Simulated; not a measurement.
What PBE and r²SCAN cost for ZnH2I4

The system is a periodic cell of composition ZnH2I4. A run at the r²SCAN level (7 atoms, 6×4×4 k mesh) needed 99 s, on 1 thread of an Arm Neoverse V2. Every run below took under five minutes.

Cell: 7 atoms, space group P1, edges of 4.347, 7.422 and 8.293 Å, angles of 78.4°, 81.5° and 77.8°, 36.38 Å³ per atom. Single points with forces and stress, computed with an electronic-structure code. Settings: no spin polarisation. Each run used 1 thread of an Arm Neoverse V2.

Method  Basis        k mesh  Gap (eV)  Pressure (GPa)  Largest force (eV/Å)  Wall time
PBE     PAW, 420 eV  4×2×2   2.51      0.0             0.013                 7.3 s
r²SCAN  PAW, 500 eV  6×4×4   2.96      −0.8            0.244                 99 s

No ratio is drawn from the two times, since the runs differ in settings.

The r²SCAN run was launched with:
    dft run input.yaml --threads 1 --pin off --max-ram 2560MiB --backend cpu --events-out ev --progress --plain --runs-dir out

Times are wall-clock times, each measured once on a host shared with other jobs, which makes it rough. The times of the program are those of a development build of December 2026. Gaps are read on the k mesh, which can miss the band edges. Results belong to these settings; their convergence is not shown here.
